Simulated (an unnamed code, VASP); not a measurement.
# What r²SCAN cost for LiScCl4

The system is a crystal of composition LiScCl4. A relaxation of cell and atoms at the r²SCAN+rVV10 level (6 atoms, 4×4×6 k mesh) finished in 65 s in the unnamed code, on 2 threads of an Arm Neoverse V2.

Starting cell: 6 atoms, space group Cmmm, edges of 6.070, 6.070 and 3.682 Å, angles of 90°, 90° and 95.6°, 22.51 Å³ per atom. Relaxation of cell and atoms, run with the unnamed code. Further output: fields on a grid. Settings: plane waves to 500 eV with PAW; a 4×4×6 k mesh; no spin polarisation. r²SCAN+rVV10 took 65 s on 2 threads of an Arm Neoverse V2. Result: relaxed volume 22.31 Å³/atom, gap 3.20 eV.

The cell is the same as at the start above. Single point with forces and stress, run with VASP 6.6.1. Settings: plane waves to 750 eV with PAW (Cl, Li_sv, Sc_sv); a 4×4×6 k mesh; no spin polarisation. PBEsol result: gap 2.82 eV, pressure 0.1 GPa, largest force 0.027 eV/Å.

The r²SCAN+rVV10 run was launched with `dft run input.yaml --threads 2 --pin off --max-ram 2211MiB --backend cpu --events-out ev --progress --plain --runs-dir out`.

Each time is the wall time of a single run on a shared host, where other jobs can slow it. The times of the unnamed code are those of a development build of December 2026. Gaps are read on the k mesh, which can miss the band edges. Results belong to these settings; their convergence is not shown here.
